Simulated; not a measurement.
# CH4OSe: results and run times by method

CH4OSe has 7 atoms, and is taken here with a charge of +1 and with spin multiplicity 2. A run at the r²SCAN-D4/def2-SVP level (80 basis functions) took 4.2 s, on 1 thread of an Arm Neoverse V1. Every run below took under ten seconds.

Neighbour distances: C–Se 1.72 Å, O–H 0.96 to 0.97 Å, C–H 1.08 Å. No bond of normal length joins CH2Se and H2O, which come within 2.52 Å. Single points, computed with an electronic-structure code. Settings: unrestricted. Hardware for each run: 1 thread of an Arm Neoverse V1.

| Method | Basis | Energy (hartree) | Wall time | Notes |
| --- | --- | --- | --- | --- |
| r²SCAN-D4 | def2-SVP (80 functions) | −2516.48996 | 4.2 s | no search from other starts |
| HF | STO-3G (32 functions) | −2486.83684 | 0.72 s |  |

No ratio is drawn from the two times, since the runs differ in settings. ⟨S²⟩ of the unrestricted determinant reaches 1.29, against 0.75 for a pure spin state.

The r²SCAN-D4/def2-SVP run was launched with `dft run input.yaml --threads 1 --pin off --max-ram 2610MiB --events-out events.jsonl --progress --plain --runs-dir runs`.

Each time is the wall time of a single run on a host shared with other jobs, which makes it rough. The program was a development build of December 2026, and later builds may differ in speed. Unless noted, its times include a search for a lower state from other starts. The results hold for the settings shown, and need not be converged.
